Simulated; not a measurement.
# How long does HSE06 take for Nb3Te6?

The system is a slab of composition Nb3Te6. A run at the HSE06 level (9 atoms, 6×2×1 k mesh) took 46 min, on 4 threads of an Arm Neoverse V2.

Cell: 9 atoms, edges of 3.615, 9.908 and 28.285 Å, angles of 90°, 90° and 100.5°. Single points with bands on a path, computed with an electronic-structure code. Settings: no spin polarisation. Each one ran with 4 threads of an Arm Neoverse V2.
- PBE (plane waves to 420 eV with PAW (an earlier set); 6×2×1 mesh; also forces and stress): 43 s; no gap, largest force 0.083 eV/Å
- r²SCAN (plane waves to 500 eV with PAW (an earlier set); 10×4×1 mesh; also forces and stress): 2.8 min; no gap, largest force 0.230 eV/Å
- HSE06 (plane waves to 420 eV with PAW (an earlier set); 6×2×1 mesh): 46 min; no gap

No ratio to PBE is drawn for r²SCAN or HSE06, since the runs differ in settings.

The starting cell is the same as above. Relaxations of the atoms and part of the cell, run with an electronic-structure code. Settings: a 10×4×1 k mesh; no spin polarisation. Hardware for each run: 4 threads of an Arm Neoverse V2.
- PBE-D3(BJ) (plane waves to 420 eV with PAW (an earlier set)): 10 min; no gap
- r²SCAN (plane waves to 500 eV with PAW (an earlier set)): 15 min; no gap

No ratio is drawn from the two times, since the runs differ in settings.

The HSE06 run was launched with `dft run input.yaml --threads 4 --pin off --max-ram 14336MiB --backend cpu --events-out ev --progress --plain --runs-dir out`.

Each time is the wall time of a single run on a shared host, where other jobs can slow it. The program was a development build of December 2026, and later builds may differ in speed. Results belong to these settings; their convergence is not shown here.
